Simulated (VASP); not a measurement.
# Timings for Ca2Ti2N: PBE and r²SCAN

The system is a crystal of composition Ca2Ti2N. A run at the r²SCAN level (10 atoms, 8×8×2 k mesh) finished in 94 min in VASP, with 1 MPI rank on an Intel Xeon (Emerald Rapids).

Cell: 10 atoms, space group P4/nmm, edges of 3.814, 3.814 and 17.026 Å, angles of 90°, 24.77 Å³ per atom. Single points with forces, stress and populations, run with VASP 6.6.1. Settings: spin-polarised. Hardware for each run: 1 MPI rank on an Intel Xeon (Emerald Rapids).

| Method | Basis | k mesh | Gap (eV) | Pressure (GPa) | Largest force (eV/Å) | Net moment (μB) | Wall time |
| --- | --- | --- | --- | --- | --- | --- | --- |
| PBE | PAW (Ca_sv, N, Ti_sv), 600 eV | 6×6×2 | none | 0.1 | 0.015 | 2.00 | 17 min |
| r²SCAN | PAW (Ca_sv, N, Ti_sv), 660 eV | 8×8×2 | none | 0.4 | 0.126 | 2.08 | 94 min |

No cost ratio is given, since the runs differ in settings. The time of r²SCAN includes a first step with PBE, which took 25 min.

Each step of the r²SCAN run was launched with `mpirun -np 1 vasp_std > vasp.out`.

Each time is the wall time of a single run on a shared host, where other jobs can slow it. The results hold for the settings shown, and need not be converged.
